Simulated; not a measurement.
# BSiNH5Cl3 at 4 levels of theory: results, times and hardware

BSiNH5Cl3 (SMILES [NH3+][BH2-][Si](Cl)(Cl)Cl) has 11 atoms, and is taken here as neutral and with spin multiplicity 1. A run at the CCSD(T)/def2-SVP level (125 basis functions) finished in 16 s, on 2 threads of an Arm Neoverse V2.

Neighbour distances include: Si–Cl 2.06 to 2.10 Å, B–Si 1.99 Å, B–N 1.62 Å, N–H 1.02 Å. Single points, run with an electronic-structure code. Each one ran with 2 threads of an Arm Neoverse V2.

| Method | Basis | Energy (hartree) | Correlation energy (hartree) | HOMO–LUMO gap (eV) | Dipole (D) | Wall time | Notes |
| --- | --- | --- | --- | --- | --- | --- | --- |
| PBE0 | def2-SVPD (185 functions) | −1751.66078 | – | 7.08 | 6.08 | 8.1 s | also forces |
| MP2 | def2-TZVPP (300 functions) | −1750.77219 | −1.03284 | – | – | 11 s | 22 frozen orbitals |
| CCSD(T) | def2-SVP (125 functions) | −1749.92814 | −0.86052 | – | – | 16 s | 22 frozen orbitals |

No ratio to PBE0/def2-SVPD is drawn for MP2/def2-TZVPP or CCSD(T)/def2-SVP, since the runs differ in settings.

Another geometry was used too. Neighbour distances include: Si–Cl 2.04 to 2.10 Å, B–Si 1.98 Å, B–N 1.64 Å, N–H 1.02 Å. Single point, computed with an electronic-structure code. Settings: def2-SVP (125 functions); no search from other starts. r²SCAN-D4 took 2.9 s on 2 threads of an Arm Neoverse V2. Result: energy −1752.14445 hartree, HOMO–LUMO gap 6.43 eV.

The CCSD(T)/def2-SVP run was launched with `dft run input.yaml --threads 2 --pin off --max-ram 5220MiB --events-out events.jsonl --progress --plain --runs-dir runs`.

Times are wall-clock times, each measured once on a host shared with other jobs, which makes it rough. The times of the program are those of a development build of December 2026. Unless noted, its times include a search for a lower state from other starts. The results hold for the settings shown, and need not be converged.
